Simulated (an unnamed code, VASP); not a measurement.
# Ga14AlN16: results and run times by method

The system is a supercell of composition Ga14AlN16 with a charge of −3 per cell. A run at the HSE06 level (31 atoms, 1×1×1 shifted k mesh) finished in 29 s in the unnamed code, on 8 threads of an Arm Neoverse V2.

Cell: 31 atoms, edges of 6.437, 6.437 and 10.487 Å, angles of 90°, 90° and 120°, 12.14 Å³ per atom. Single points with forces, run with the unnamed code. Settings: no spin polarisation. Each run used 8 threads of an Arm Neoverse V2.

| Method | Basis | k mesh | Gap (eV) | Largest force (eV/Å) | Wall time |
| --- | --- | --- | --- | --- | --- |
| LDA | PAW (an earlier set), 420 eV | 1×1×1 shifted | 2.65 | 0.489 | 2.0 s |
| PBE | PAW (an earlier set), 420 eV | 2×2×2 shifted | 1.60 | 0.243 | 5.4 s |
| r²SCAN | PAW (an earlier set), 500 eV | 1×1×1 shifted | 3.15 | 0.369 | 3.8 s |
| HSE06 | PAW (an earlier set), 420 eV | 1×1×1 shifted | 4.19 | 0.423 | 29 s |

On like hardware and at like settings, HSE06 took about 14 times as long as LDA. No ratio to LDA is drawn for r²SCAN, since the runs differ in settings. From LDA to HSE06 the gap goes from 2.65 to 4.19 eV. At one k point in this cell, the results of HSE06 may be off.

Cell: 31 atoms, edges of 6.437, 6.437 and 10.487 Å, angles of 90°, 90° and 120°, 12.14 Å³ per atom. Its atoms' positions may differ from those above. Single points with forces and stress, computed with VASP 6.6.1. Settings: a 1×1×1 k mesh; no spin polarisation.

| Method | Basis | Largest force (eV/Å) | Hardware | Notes |
| --- | --- | --- | --- | --- |
| PBE | PAW (Al, Ga_d, N), 520 eV | 0.025 | 1 MPI rank, Intel Xeon |  |
| r²SCANh | PAW (Al, Ga_d, N), 580 eV | 0.374 | 1 MPI rank, AMD EPYC (Zen 5) | PRECFOCK = Fast |
| r²SCANh | PAW (Al, Ga_d, N), 580 eV | 0.374 | 1 × NVIDIA H100 + 1 MPI rank, AMD EPYC 7R13 (Zen 3) | PRECFOCK = Fast |

The HSE06 run was launched with `dft run input.yaml --threads 8 --pin off --max-ram 18841MiB --backend cpu --events-out ev --progress --plain --runs-dir out`.

Times are wall-clock times, each measured once on a shared host, where other jobs can slow it. The times of the unnamed code are those of a development build of December 2026. Gaps lie between the cell's highest filled and lowest empty level on the k mesh. The 1×1×1 mesh is coarse, and a denser one would cost more. Results belong to these settings; their convergence is not shown here.
